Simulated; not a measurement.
# What BLYP and PBE0 cost for MgSiH2O

MgSiH2O (SMILES O=[SiH][MgH]) has 5 atoms, and is taken here as neutral and with spin multiplicity 1. A geometry optimisation at the PBE0-D4/def2-TZVP level (112 basis functions) needed 34 s, on 2 threads of an Arm Neoverse V2.

Neighbour distances at the start: Mg–Si 2.46 Å, Si–O 1.52 Å, Si–H 1.50 Å, Mg–H 1.68 Å. Geometry optimisations, computed with an electronic-structure code.
- BLYP (6-31G*, 57 functions; no search from other starts): 8.6 s on 1 thread of an AMD EPYC 9R45 (Zen 5); energy −565.97181 hartree, dipole 1.71 D
- PBE0-D4 (def2-TZVP, 112 functions): 34 s on 2 threads of an Arm Neoverse V2; energy −565.74459 hartree, dipole 2.10 D

No cost ratio is given, since the runs differ in hardware and settings.

Neighbour distances: Mg–Si 2.46 Å, Si–O 1.52 Å, Si–H 1.50 Å, Mg–H 1.68 Å. Single point, computed with an electronic-structure code. Settings: def2-SVP (60 functions); no search from other starts. r²SCAN-D4 took 1.4 s on 1 thread of an Arm Neoverse V2. Result: energy −565.64819 hartree.

The PBE0-D4/def2-TZVP run was launched with `dft run in.yaml --threads 2 --pin off --events-out ev --progress --plain --max-ram 4352MiB`.

Times are wall-clock times, each measured once on a host shared with other jobs, which makes it rough. The program was a development build of December 2026, and later builds may differ in speed. Unless noted, its times include a search for a lower state from other starts. The results hold for the settings shown, and need not be converged.
